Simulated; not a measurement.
# Timings for CHBFIn: HF and r²SCAN

CHBFIn (SMILES F[B-]1=[CH][In+]1) has 5 atoms, and is taken here as neutral and with spin multiplicity 1. A run at the r²SCAN-D4/def2-SVP level (73 basis functions) took 3.6 s, on 1 thread of an Intel Xeon at 2.5 GHz (Skylake/Cascade Lake). Every run below took under ten seconds.

Neighbour distances include: In–C 2.40 Å, In–B 2.63 Å, B–F 1.36 Å, B–C 1.35 Å. Single points, run with an electronic-structure code. Each run used 1 thread of an Intel Xeon at 2.5 GHz (Skylake/Cascade Lake).
- r²SCAN-D4 (def2-SVP, 73 functions; no search from other starts; core potential): 3.6 s; energy −353.38480 hartree, HOMO–LUMO gap 3.40 eV
- HF (STO-3G, 43 functions): 1.5 s; energy −5843.18140 hartree

No ratio is drawn from the two times, since the runs differ in settings.

The r²SCAN-D4/def2-SVP run was launched with `dft run input.yaml --threads 1 --pin off --max-ram 2610MiB --events-out events.jsonl --progress --plain --runs-dir runs`.

Times are wall-clock times, each measured once on a shared host, where other jobs can slow it. The program was a development build of December 2026, and later builds may differ in speed. Unless noted, its times include a search for a lower state from other starts. Results belong to these settings; their convergence is not shown here.
